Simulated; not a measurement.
# CH5F2NOSi: results and run times by method

CH5F2NOSi (SMILES NC(F)O[SiH2]F) has 11 atoms, and is taken here as neutral and with spin multiplicity 1. A run at the CCSD(T)/def2-TZVPP level (267 basis functions) took 6.3 min, on 4 threads of an Arm Neoverse V1.

Neighbour distances include: Si–F 1.59 Å, Si–O 1.64 Å, C–F 1.41 Å, C–O 1.37 Å. Single points, computed with an electronic-structure code. Each one ran with 4 threads of an Arm Neoverse V1.

| Method | Basis | Energy (hartree) | Correlation energy (hartree) | HOMO–LUMO gap (eV) | Dipole (D) | Wall time | Notes |
| --- | --- | --- | --- | --- | --- | --- | --- |
| PBE-D4 | def2-TZVPP (267 functions) | −660.02496 | – | 6.29 | 1.64 | 2.9 s | also forces |
| r²SCAN-D4 | def2-TZVPP (267 functions) | −660.36310 | – | 7.14 | 1.65 | 6.0 s | also forces |
| B3LYP-D4 | def2-TZVPP (267 functions) | −660.59423 | – | 8.25 | 1.63 | 5.5 s | also forces |
| PBE0-D4 | def2-TZVPP (267 functions) | −660.05998 | – | 8.77 | – | 3.4 s |  |
| ωB97X-V | def2-TZVPP (267 functions) | −660.39271 | – | 13.32 | – | 9.0 s |  |
| B2PLYP | def2-TZVPP (267 functions) | −660.20994 | – | – | – | 6.5 s | 10 frozen orbitals |
| MP2 | def2-QZVPP (505 functions) | −659.56074 | −1.33308 | – | – | 29 s | 10 frozen orbitals |
| CCSD(T) | def2-TZVPP (267 functions) | −659.49979 | −1.29892 | – | – | 6.3 min | 10 frozen orbitals |

On like hardware and at like settings, r²SCAN-D4/def2-TZVPP took about 2.1 times as long as PBE-D4/def2-TZVPP, and B3LYP-D4/def2-TZVPP about 1.9 times. No ratio to PBE-D4/def2-TZVPP is drawn for the other higher levels, since the runs differ in settings.

Neighbour distances at the start include: Si–F 1.62 Å, Si–O 1.65 Å, C–F 1.33 Å, C–O 1.43 Å. Geometry optimisations, run with an electronic-structure code. Settings: def2-SVP (113 functions).

| Method | Energy (hartree) | Dipole (D) | Wall time | Hardware |
| --- | --- | --- | --- | --- |
| PBE-D4 | −659.46279 | 1.98 | 20 s | 4 threads, Arm Neoverse V1 |
| r²SCAN-D4 | −659.79424 | 1.88 | 38 s | 2 threads, Intel Xeon Platinum 8488C (Sapphire Rapids) |
| B3LYP-D4 | −660.02422 | 1.84 | 51 s | 2 threads, Arm Neoverse V1 |

No ratio to PBE-D4 is drawn for r²SCAN-D4 or B3LYP-D4, since the runs differ in hardware and settings.

The CCSD(T)/def2-TZVPP run was launched with `dft run in.yaml --threads 4 --pin off --events-out ev --progress --plain --max-ram 10444MiB`.

Times are wall-clock times, each measured once on a host shared with other jobs, which makes it rough. The times of the program are those of a development build of December 2026. Unless noted, its times include a search for a lower state from other starts. Results belong to these settings; their convergence is not shown here.
